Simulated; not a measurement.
# NaLi32F32 at 2 levels of theory: results, times and hardware

The system is a supercell of composition NaLi32F32. A run at the HSE06 level (65 atoms, 1×1×1 shifted k mesh) took 28 s, on one NVIDIA GB300 GPU and 8 threads of an Arm Neoverse V2. Every run below took under a minute.

Cell: 65 atoms, edges of 8.015 Å, angles of 90°, 7.92 Å³ per atom. Single point with forces, populations and analysis of states, computed with an electronic-structure code. Settings: plane waves to 420 eV with PAW; a 1×1×1 shifted k mesh; spin-polarised; symmetry off. HSE06 took 28 s on one NVIDIA GB300 GPU and 8 threads of an Arm Neoverse V2. Result: gap 1.19 eV, largest force 0.149 eV/Å, net moment 1.00 μB.

Starting cell: 65 atoms, edges of 8.015 Å, angles of 90°, 7.92 Å³ per atom. Its atoms' positions may differ from those above. Relaxation of the atoms, computed with an electronic-structure code. Further output: populations. Settings: plane waves to 420 eV with PAW; a 1×1×1 shifted k mesh; spin-polarised; symmetry off. PBEsol took 11 s on one NVIDIA GB300 GPU and 8 threads of an Arm Neoverse V2. Result: gap 0.53 eV, net moment 1.00 μB.

The HSE06 run was launched with `dft run in.yaml --threads 8 --pin off --max-ram 118750MiB --runs-dir r --events-out ev --progress --plain --backend cuda --devices 0,`.

Each time is the wall time of a single run on a host shared with other jobs, which makes it rough. Other jobs may have used the GPU too. The times of the program are those of a development build of December 2026. With spin, its times can include a search for a lower state. Gaps lie between the cell's highest filled and lowest empty level on the k mesh. The 1×1×1 mesh is coarse, and a denser one would cost more. Results belong to these settings; their convergence is not shown here.
